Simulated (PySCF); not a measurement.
# Sn2H4Se2 at 2 levels of theory: results, times and hardware

Sn2H4Se2 has 8 atoms, and is taken here as neutral and with spin multiplicity 1. A run at the PBE0-D3(BJ)/ma-def2-SVP level (152 basis functions) needed 6.3 s in PySCF, on 1 thread of an Intel Xeon 6975P-C (Granite Rapids). Every run below took under a minute.

Neighbour distances: Sn–Se 2.63 to 2.64 Å, Sn–H 1.71 to 1.72 Å. Single point, run with PySCF 2.14.0 (with in-house routines). Settings: ma-def2-SVP (152 functions); density fitting; core potential. PBE0-D3(BJ) took 6.3 s on 1 thread of an Intel Xeon 6975P-C (Granite Rapids). Result: energy −5233.05472 hartree, HOMO–LUMO gap 4.76 eV, dipole 0.16 D.

Another geometry was used too. Neighbour distances: Sn–Se 2.49 to 3.01 Å, Sn–H 1.74 to 1.80 Å. Single point, run with PySCF 2.14.0 (with in-house routines). Settings: ma-def2-SVP (152 functions); density fitting; core potential. BP86-D3(BJ) took 23 s on 1 thread of an Arm Neoverse V2. Result: energy −5234.37500 hartree, HOMO–LUMO gap 1.06 eV, dipole 1.40 D.

Each time is the wall time of a single run on a host shared with other jobs, which makes it rough. The results hold for the settings shown, and need not be converged.
